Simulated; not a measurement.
# Timings for C4H10Zn: ωB97 and BHLYP

C4H10Zn has 15 atoms, and is taken here with a charge of −1 and with spin multiplicity 2. A run at the BHLYP/x2c-TZVPPall level (328 basis functions) needed 19 s, on one NVIDIA H100 GPU and 2 threads of an AMD EPYC 7R13 (Zen 3). Every run below took under five minutes.

Neighbour distances: Zn–C 1.95 to 1.96 Å, C–C 1.52 to 1.53 Å, C–H 1.09 to 1.10 Å. Single points, run with an electronic-structure code. Settings: unrestricted. Each one ran with one NVIDIA H100 GPU and 2 threads of an AMD EPYC 7R13 (Zen 3).

| Method | Basis | Energy (hartree) | Wall time |
| --- | --- | --- | --- |
| BHLYP | x2c-TZVPPall (328 functions) | −1954.23594 | 19 s |
| ωB97 | def2-TZVPD (289 functions) | −1937.96657 | 1.7 min |

No cost ratio is given, since the runs differ in settings.

The BHLYP/x2c-TZVPPall run was launched with `dft run in.yaml --threads 2 --pin off --events-out ev --progress --plain --max-ram 32768MiB --backend cuda --devices 0, --max-vram 18GiB`.

Each time is the wall time of a single run on a host shared with other jobs, which makes it rough. Other jobs may have used the GPU too. The program was a development build of December 2026, and later builds may differ in speed. Unless noted, its times include a search for a lower state from other starts. The results hold for the settings shown, and need not be converged.
